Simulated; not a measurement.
# Timings for Be4O3: PBE, CCSD(T) and more

Be4O3 has 7 atoms, and is taken here with a charge of +1 and with spin multiplicity 2. A run at the CCSD(T)/def2-TZVPP level (169 basis functions) finished in 7.6 min, on 4 threads of an Arm Neoverse V2, building on an earlier run. Every run below took under ten minutes.

Neighbour distances: O–O 1.54 Å, Be–O 1.44 to 1.62 Å, Be–Be 2.21 Å. Single points, computed with an electronic-structure code. Settings: unrestricted; no search from other starts; started from an earlier run. Each one ran with 4 threads of an Arm Neoverse V2.

| Method | Basis | Energy (hartree) | Correlation energy (hartree) | Wall time | Notes |
| --- | --- | --- | --- | --- | --- |
| PBE-D4 | def2-TZVP (169 functions) | −284.20214 | – | 2.4 s | also forces |
| revPBE-D4 | def2-TZVP (169 functions) | −284.48097 | – | 2.1 s |  |
| r²SCAN-D4 | def2-TZVP (169 functions) | −284.40414 | – | 5.5 s |  |
| HF | def2-TZVP (169 functions) | −283.02743 | – | 2.8 s |  |
| HSE06-D4 | def2-TZVP (169 functions) | −284.18534 | – | 3.0 s |  |
| PBE0-D4 | def2-TZVP (169 functions) | −284.19998 | – | 3.0 s |  |
| MP2 | def2-TZVP (169 functions) | −283.96094 | −0.93351 | 3.0 s | 3 frozen orbitals |
| CCSD(T) | def2-TZVPP (169 functions) | −284.03919 | −1.01175 | 7.6 min | 3 frozen orbitals |

No ratio to PBE-D4/def2-TZVP is drawn for the higher levels, since the runs differ in settings. ⟨S²⟩ of the unrestricted determinant reaches 1.01, against 0.75 for a pure spin state.

The CCSD(T)/def2-TZVPP run was launched with `dft run in.yaml --threads 4 --pin off --events-out ev --progress --plain --max-ram 4787MiB`.

Each time is the wall time of a single run on a shared host, where other jobs can slow it. The program was a development build of December 2026, and later builds may differ in speed. Results belong to these settings; their convergence is not shown here.
